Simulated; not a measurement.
# Timings for C3H8MgSn: HF and r²SCAN

C3H8MgSn has 13 atoms, and is taken here as neutral and with spin multiplicity 1. A run at the r²SCAN-D4/def2-SVP level (126 basis functions) finished in 6.9 s, on 2 threads of an Intel Xeon at 2.5 GHz (Skylake/Cascade Lake). Every run below took under ten seconds.

Neighbour distances include: Mg–Sn 2.78 Å, Sn–C 2.28 Å, Mg–C 2.41 Å, C–C 1.33 to 1.50 Å. Single points, run with an electronic-structure code. Each run used 2 threads of an Intel Xeon at 2.5 GHz (Skylake/Cascade Lake).

| Method | Basis | Energy (hartree) | Wall time | Notes |
| --- | --- | --- | --- | --- |
| r²SCAN-D4 | def2-SVP (126 functions) | −533.27463 | 6.9 s | no search from other starts; core potential |
| HF | STO-3G (59 functions) | −6277.18584 | 2.8 s |  |

No ratio is drawn from the two times, since the runs differ in settings.

The r²SCAN-D4/def2-SVP run was launched with `dft run input.yaml --threads 2 --pin off --max-ram 4350MiB --events-out events.jsonl --progress --plain --runs-dir runs`.

Times are wall-clock times, each measured once on a shared host, where other jobs can slow it. The times of the program are those of a development build of December 2026. Unless noted, its times include a search for a lower state from other starts. The results hold for the settings shown, and need not be converged.
